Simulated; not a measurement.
# FeF4 at 5 levels of theory: results, times and hardware

FeF4 (SMILES [F][Fe]([F])([F])[F]) has 5 atoms, and is taken here as neutral and with spin multiplicity 1. A geometry optimisation at the B3LYP-D4/def2-TZVPP level (188 basis functions) finished in 13 s, on 4 threads of an Arm Neoverse V2. Every run below took under a minute.

Neighbour distances at the start: Fe–F 1.69 Å. Geometry optimisations, computed with an electronic-structure code.

| Method | Basis | Energy (hartree) | Wall time | Hardware |
| --- | --- | --- | --- | --- |
| PBE-D4 | def2-SVP (87 functions) | −1662.04089 | 10 s | 2 threads, Intel Xeon at 2.5 GHz (Skylake/Cascade Lake) |
| r²SCAN-D4 | def2-TZVPP (188 functions) | −1663.13896 | 18 s | 4 threads, Arm Neoverse V2 |
| HF | def2-SVP (87 functions) | −1659.48289 | 25 s | 2 threads, Intel Xeon at 2.5 GHz (Skylake/Cascade Lake) |
| B3LYP-D4 | def2-TZVPP (188 functions) | −1663.32571 | 13 s | 4 threads, Arm Neoverse V2 |
| PBE0-D4 | def2-TZVPP (188 functions) | −1662.66581 | 26 s | 4 threads, Arm Neoverse N1 |

No ratio to PBE-D4/def2-SVP is drawn for r²SCAN-D4/def2-TZVPP, B3LYP-D4/def2-TZVPP or PBE0-D4/def2-TZVPP, since the runs differ in hardware and settings.

The B3LYP-D4/def2-TZVPP run was launched with `dft run input.yaml --threads 4 --pin off --max-ram 10240MiB --backend cpu --events-out ev --progress --plain --runs-dir out`.

Times are wall-clock times, each measured once on a shared host, where other jobs can slow it. The program was a development build of December 2026, and later builds may differ in speed. Unless noted, its times include a search for a lower state from other starts. Results belong to these settings; their convergence is not shown here.
